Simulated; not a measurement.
# CH3ClCuSn at 2 levels of theory: results, times and hardware

CH3ClCuSn has 7 atoms, and is taken here with a charge of +1 and with spin multiplicity 1. A run at the r²SCAN-D4/def2-SVP level (104 basis functions) finished in 2.5 s, on 2 threads of an Intel Xeon Platinum 8259CL (Cascade Lake). Every run below took under a minute.

Neighbour distances include: Cu–Sn 3.27 Å, Sn–Cl 2.66 Å, Sn–C 2.17 Å, Cu–C 1.96 Å. Single points, run with an electronic-structure code. Hardware for each run: 2 threads of an Intel Xeon Platinum 8259CL (Cascade Lake).

| Method | Basis | Energy (hartree) | HOMO–LUMO gap (eV) | Wall time | Notes |
| --- | --- | --- | --- | --- | --- |
| r²SCAN-D4 | def2-SVP (104 functions) | −2354.27229 | 2.47 | 2.5 s | no search from other starts; core potential |
| HF | STO-3G (62 functions) | −8077.13239 | – | 9.9 s |  |

No ratio is drawn from the two times, since the runs differ in settings.

The r²SCAN-D4/def2-SVP run was launched with `dft run input.yaml --threads 2 --pin off --max-ram 4350MiB --events-out events.jsonl --progress --plain --runs-dir runs`.

Each time is the wall time of a single run on a host shared with other jobs, which makes it rough. The program was a development build of December 2026, and later builds may differ in speed. Unless noted, its times include a search for a lower state from other starts. Results belong to these settings; their convergence is not shown here.
